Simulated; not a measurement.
# How long does r²SCAN take for CH4FNSi?

CH4FNSi (SMILES C[Si+]([NH])F) has 8 atoms, and is taken here with a charge of +1 and with spin multiplicity 2. A run at the r²SCAN-D4/def2-SVP level (80 basis functions) finished in 1.3 s, on 2 threads of an Intel Xeon 6975P-C (Granite Rapids). Every run below took under ten seconds.

Neighbour distances include: Si–F 1.57 Å, Si–N 1.64 Å, Si–C 1.88 Å, N–H 1.01 Å. Single points, computed with an electronic-structure code. Settings: unrestricted. Each run used 2 threads of an Intel Xeon 6975P-C (Granite Rapids).
- r²SCAN-D4 (def2-SVP, 80 functions; no search from other starts): 1.3 s; energy −483.93573 hartree
- HF (STO-3G, 28 functions): 0.20 s; energy −476.90183 hartree

No ratio is drawn from the two times, since the runs differ in settings.

The r²SCAN-D4/def2-SVP run was launched with `dft run input.yaml --threads 2 --pin off --max-ram 4350MiB --events-out events.jsonl --progress --plain --runs-dir runs`.

Each time is the wall time of a single run on a shared host, where other jobs can slow it. The program was a development build of December 2026, and later builds may differ in speed. Unless noted, its times include a search for a lower state from other starts. The results hold for the settings shown, and need not be converged.
